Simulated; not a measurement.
# Timings for HfSi3O8: PBE, HSE06 and more

The system is a crystal of composition HfSi3O8. A run at the HSE06 level (12 atoms, 4×4×4 k mesh) took 3.9 min, on one NVIDIA H100 GPU and 2 threads of an AMD EPYC 7R13 (Zen 3). Every run below took under five minutes.

Cell: 12 atoms, space group P2, edges of 4.367, 4.703 and 5.097 Å, angles of 90°, 90° and 94.3°, 8.70 Å³ per atom. Single points with forces, stress and bands on a path, run with an electronic-structure code. Settings: no spin polarisation. Each one ran with one NVIDIA H100 GPU and 2 threads of an AMD EPYC 7R13 (Zen 3).
- PBE (plane waves to 420 eV with PAW; 6×6×6 mesh): 30 s; gap 4.85 eV, pressure 8.4 GPa, largest force 0.138 eV/Å
- r²SCAN (plane waves to 500 eV with PAW; 6×6×6 mesh): 51 s; gap 5.46 eV, pressure 0.0 GPa, largest force 0.004 eV/Å
- HSE06 (plane waves to 420 eV with PAW; 4×4×4 mesh): 3.9 min; gap 6.66 eV, pressure −1.3 GPa, largest force 0.111 eV/Å
- PBE0 (plane waves to 420 eV with PAW; 4×4×4 mesh): 96 s; gap 7.43 eV, pressure −1.3 GPa, largest force 0.118 eV/Å

No ratio to PBE is drawn for r²SCAN, HSE06 or PBE0, since the runs differ in settings.

Starting cell: 12 atoms, space group P2, edges of 4.409, 4.747 and 5.149 Å, angles of 90°, 90° and 94.4°, 8.95 Å³ per atom. Relaxation of cell and atoms, computed with an electronic-structure code. Settings: plane waves to 500 eV with PAW; a 6×6×4 k mesh; no spin polarisation. r²SCAN took 76 s on one NVIDIA H100 GPU and 2 threads of an AMD EPYC 7R13 (Zen 3). Result: relaxed volume 8.70 Å³/atom, gap 5.46 eV.

Each time is the wall time of a single run on a shared host, where other jobs can slow it. Other jobs may have used the GPU too. The program was a development build of December 2026, and later builds may differ in speed. Gaps are read on the k mesh, which can miss the band edges. The results hold for the settings shown, and need not be converged.
